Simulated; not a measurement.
Timings for GaAlSiAsH: HF and r²SCAN

GaAlSiAsH has 5 atoms, and is taken here as neutral and with spin multiplicity 1. A run at the r²SCAN-D4/def2-SVP level (105 basis functions) needed 2.0 s, on 1 thread of an Intel Xeon 6975P-C (Granite Rapids). Every run below took under ten seconds.

Neighbour distances: Si–As 2.13 Å, Ga–Si 2.68 Å, Ga–Al 2.69 Å, Al–Si 2.50 Å. No bond of normal length joins GaAlSiAs and H, which come within 2.07 Å. Single points, computed with an electronic-structure code. Each run used 1 thread of an Intel Xeon 6975P-C (Granite Rapids).

Method     Basis                     Energy (hartree)  HOMO–LUMO gap (eV)  Wall time  Notes
r²SCAN-D4  def2-SVP (105 functions)  −4692.43962       0.93                2.0 s      no search from other starts
HF         STO-3G (55 functions)     −4635.11898       –                   2.6 s

No cost ratio is given, since the runs differ in settings.

The r²SCAN-D4/def2-SVP run was launched with:
    dft run input.yaml --threads 1 --pin off --max-ram 2610MiB --events-out events.jsonl --progress --plain --runs-dir runs

Times are wall-clock times, each measured once on a shared host, where other jobs can slow it. The program was a development build of December 2026, and later builds may differ in speed. Unless noted, its times include a search for a lower state from other starts. The results hold for the settings shown, and need not be converged.
